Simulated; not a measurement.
# TiNH4O2Cl at 11 levels of theory: results, times and hardware

TiNH4O2Cl (SMILES [NH2][Ti]([OH])([OH])[Cl]) has 9 atoms, and is taken here as neutral and with spin multiplicity 1. A run at the CCSD(T)/def2-TZVPP level (255 basis functions) took 4.9 s, on one NVIDIA H100 GPU and 2 threads of an AMD EPYC 7R13 (Zen 3). Every run below took under a minute.

Neighbour distances include: Ti–Cl 2.23 Å, Ti–O 1.78 to 1.79 Å, Ti–N 1.86 Å, O–H 0.96 Å. Single points, run with an electronic-structure code.

| Method | Basis | Energy (hartree) | Correlation energy (hartree) | HOMO–LUMO gap (eV) | Dipole (D) | Wall time | Hardware | Notes |
| --- | --- | --- | --- | --- | --- | --- | --- | --- |
| LDA | def2-TZVPP (255 functions) | −1512.57779 | – | 3.66 | – | 2.3 s | 2 threads, AMD EPYC 7R13 (Zen 3) |  |
| revPBE-D4 | def2-TZVPP (255 functions) | −1517.39283 | – | 3.72 | – | 3.9 s | 2 threads, AMD EPYC 7R13 (Zen 3) |  |
| B97M-V | def2-TZVPP (255 functions) | −1517.22621 | – | 4.16 | – | 15 s | 2 threads, AMD EPYC 7R13 (Zen 3) |  |
| r²SCAN-D4 | def2-TZVPP (255 functions) | −1517.46369 | – | 4.10 | 3.82 | 8.5 s | 2 threads, AMD EPYC 7R13 (Zen 3) | also forces |
| BHLYP-D4 | def2-TZVPP (255 functions) | −1517.46117 | – | 8.55 | – | 7.0 s | 2 threads, AMD EPYC 7R13 (Zen 3) |  |
| HSE06-D4 | def2-TZVPP (255 functions) | −1517.00875 | – | 5.31 | – | 6.5 s | 2 threads, AMD EPYC 7R13 (Zen 3) |  |
| PBE0-D4 | def2-TZVPP (255 functions) | −1517.03447 | – | 6.10 | – | 6.5 s | 2 threads, AMD EPYC 7R13 (Zen 3) |  |
| PBE-QIDH | def2-TZVPP (255 functions) | −1516.80200 | – | – | – | 11 s | 2 threads, AMD EPYC 7R13 (Zen 3) | 13 frozen orbitals |
| MP2 | def2-QZVPP (454 functions) | −1516.20020 | −1.43868 | – | – | 3.5 s | 1 × NVIDIA H100 + 2 threads, AMD EPYC 7R13 (Zen 3) | 13 frozen orbitals |
| RPA@PBE | def2-TZVPP (255 functions) | −1516.66904 | −2.06111 | – | – | 13 s | 2 threads, AMD EPYC 7R13 (Zen 3) | 13 frozen orbitals |
| CCSD(T) | def2-TZVPP (255 functions) | −1516.13518 | −1.41138 | – | – | 4.9 s | 1 × NVIDIA H100 + 2 threads, AMD EPYC 7R13 (Zen 3) | 13 frozen orbitals |

With matching settings and hardware, HSE06-D4/def2-TZVPP took about 2.9 times as long as LDA/def2-TZVPP, PBE-QIDH/def2-TZVPP about 4.7 times and RPA@PBE/def2-TZVPP about 5.5 times. No ratio to LDA/def2-TZVPP is drawn for some of the others, because of different hardware or settings or possibly different loads on the hosts.

The CCSD(T)/def2-TZVPP run was launched with `dft run in.yaml --threads 2 --pin off --events-out ev --progress --plain --max-ram 22528MiB --backend cuda --devices 0, --max-vram 18GiB`.

Times are wall-clock times, each measured once on a shared host, where other jobs can slow it. Other jobs may have used the GPU too. The times of the program are those of a development build of December 2026. Unless noted, its times include a search for a lower state from other starts. Results belong to these settings; their convergence is not shown here.
